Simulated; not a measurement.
# Timings for C24H18: PBE and PBE0

C24H18 (SMILES c1ccc(-c2cc(-c3ccccc3)cc(-c3ccccc3)c2)cc1) has 42 atoms, and is taken here as neutral and with spin multiplicity 3, which need not be its ground state. A run at the PBE0-D4/def2-TZVP level (852 basis functions) took 21 s, on one NVIDIA H100 GPU and 2 threads of an AMD EPYC 7R13 (Zen 3).

Neighbour distances: C–C 1.40 to 1.49 Å, C–H 1.10 Å. Single points, run with an electronic-structure code. Settings: def2-TZVP (852 functions); unrestricted; no search from other starts; density fitting. Each run used one NVIDIA H100 GPU and 2 threads of an AMD EPYC 7R13 (Zen 3).

| Method | Energy (hartree) | Wall time | Notes |
| --- | --- | --- | --- |
| PBE-D4 | −924.47193 | 9.0 s | started from an earlier run |
| PBE0-D4 | −924.54069 | 21 s |  |

No ratio is drawn from the two times, since the runs differ in settings.

The PBE0-D4 run was launched with `dft run in.yaml --threads 2 --pin off --events-out ev --progress --plain --max-ram 22528MiB --backend cuda --devices 0, --max-vram 18GiB`.

Times are wall-clock times, each measured once on a host shared with other jobs, which makes it rough. Other jobs may have used the GPU too. The program was a development build of December 2026, and later builds may differ in speed. Results belong to these settings; their convergence is not shown here.
